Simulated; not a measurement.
# Timings for CH5BSe: r²SCAN and PBE0

CH5BSe (SMILES CB[SeH]) has 8 atoms, and is taken here as neutral and with spin multiplicity 3, which need not be its ground state. A run at the PBE0/def2-TZVPD level (176 basis functions) finished in 11 s, on 2 threads of an Intel Xeon 6975P-C (Granite Rapids). Every run below took under a minute.

Neighbour distances include: B–Se 1.92 Å, B–C 1.56 Å, Se–H 1.47 Å, C–H 1.09 to 1.10 Å. Single point, run with an electronic-structure code. Settings: def2-TZVPD (176 functions); unrestricted. PBE0 took 11 s on 2 threads of an Intel Xeon 6975P-C (Granite Rapids). Result: energy −2467.02074 hartree.

Another geometry was used too. Neighbour distances include: B–Se 1.90 Å, B–C 1.57 Å, Se–H 1.44 Å, C–H 1.09 Å. Single point, run with an electronic-structure code. Settings: def2-SVP (85 functions); unrestricted; no search from other starts. r²SCAN-D4 took 2.5 s on 2 threads of an Intel Xeon 6975P-C (Granite Rapids). Result: energy −2466.97289 hartree.

The PBE0/def2-TZVPD run was launched with `dft run input.yaml --threads 2 --pin off --max-ram 4350MiB --events-out events.jsonl --progress --plain --runs-dir runs`.

Each time is the wall time of a single run on a shared host, where other jobs can slow it. The program was a development build of December 2026, and later builds may differ in speed. Unless noted, its times include a search for a lower state from other starts. Results belong to these settings; their convergence is not shown here.
